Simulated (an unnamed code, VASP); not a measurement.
# MnO2: results and run times by method

The system is a crystal of composition MnO2. A run at the G₀W₀@PBE level (3 atoms, 3×3×2 k mesh) needed 30 s in VASP, with 4 MPI ranks on an Intel Xeon 6975P-C (Granite Rapids).

Starting cell: 3 atoms, space group P-3m1, edges of 2.857, 2.857 and 4.601 Å, angles of 90°, 90° and 120°, 10.84 Å³ per atom. Relaxations of cell and atoms, run with the unnamed code. Settings: spin-polarised.

| Method | Basis | k mesh | Relaxed volume (Å³/atom) | Gap (eV) | Net moment (μB) | Notes |
| --- | --- | --- | --- | --- | --- | --- |
| LDA | PAW, 420 eV | 11×11×6 | 10.01 | 0.25 | 3.00 |  |
| PBE | PAW, 420 eV | 11×11×6 | 12.97 | 1.03 | 3.00 |  |
| r²SCAN | PAW, 500 eV | 12×12×6 | 11.02 | 1.93 | 3.00 | also populations and fields on a grid |
| HSE06 | PAW, 420 eV | 6×6×4 | 12.63 | 3.90 | 3.00 | also fields on a grid |
| PBE0 | PAW, 420 eV | 6×6×4 | 12.61 | 4.67 | 3.00 |  |

No ratio to PBE is drawn for r²SCAN, HSE06 or PBE0, since the runs differ in hardware and settings.

The cell is the same as at the start above. Single points with populations, computed with VASP 6.6.1. Settings: spin-polarised.

| Method | Basis | k mesh | Gap (eV) | Pressure (GPa) | Largest force (eV/Å) | Net moment (μB) | Wall time | Hardware | Notes |
| --- | --- | --- | --- | --- | --- | --- | --- | --- | --- |
| PBE | PAW (Mn_sv, O), 700 eV | 11×11×6 | 0.83 | 4.3 | 0.197 | 3.00 | 4.4 min | 1 MPI rank, Intel Xeon Platinum 8259CL (Cascade Lake) | also forces, stress and fields on a grid |
| r²SCAN | PAW (Mn_pv, O), 520 eV | 6×6×4 | 1.91 | 0.3 | 0.004 | 3.00 | 3.3 min | 1 MPI rank, AMD EPYC 7R13 (Zen 3) | also forces and stress |
| HF | PAW (Mn_pv, O), 520 eV | 6×6×3 | 10.01 | −0.6 | 0.911 | 3.00 | 61 min | 2 MPI ranks, Intel Xeon Platinum 8488C (Sapphire Rapids) | also forces and stress |
| G₀W₀@HSE06 | PAW (Mn_GW, O_GW), 500 eV | 3×3×2 | 4.12 | – | – | – | 1.8 min | 4 MPI ranks, Intel Xeon 6975P-C (Granite Rapids) | 100 bands; screening to 130 eV; PRECFOCK = Fast |
| G₀W₀@PBE | PAW (Mn_GW, O_GW), 500 eV | 3×3×2 | 2.57 | – | – | – | 30 s | 4 MPI ranks, Intel Xeon 6975P-C (Granite Rapids) | 100 bands; screening to 130 eV; PRECFOCK = Fast |

No ratio to PBE is drawn for r²SCAN, G₀W₀@HSE06 or G₀W₀@PBE, since the runs differ in hardware and settings. The 4.12 eV of G₀W₀@HSE06 is a quasiparticle gap; its starting point has 3.73 eV. The times of r²SCAN and HF include a first step with PBE, which took 46 s and 13 s. Of the 30 s for G₀W₀@PBE, the GW step itself took 7.2 s.

Each step of the G₀W₀@PBE run was launched with `mpirun -np 4 vasp_std > vasp.out`.

Each time is the wall time of a single run on a shared host, where other jobs can slow it. The unnamed code was a development build of December 2026. Gaps are read on the k mesh, which can miss the band edges. The 3×3×2 mesh is coarse, and a denser one would cost more. Some runs may not have reached the lowest state. Results belong to these settings; their convergence is not shown here.
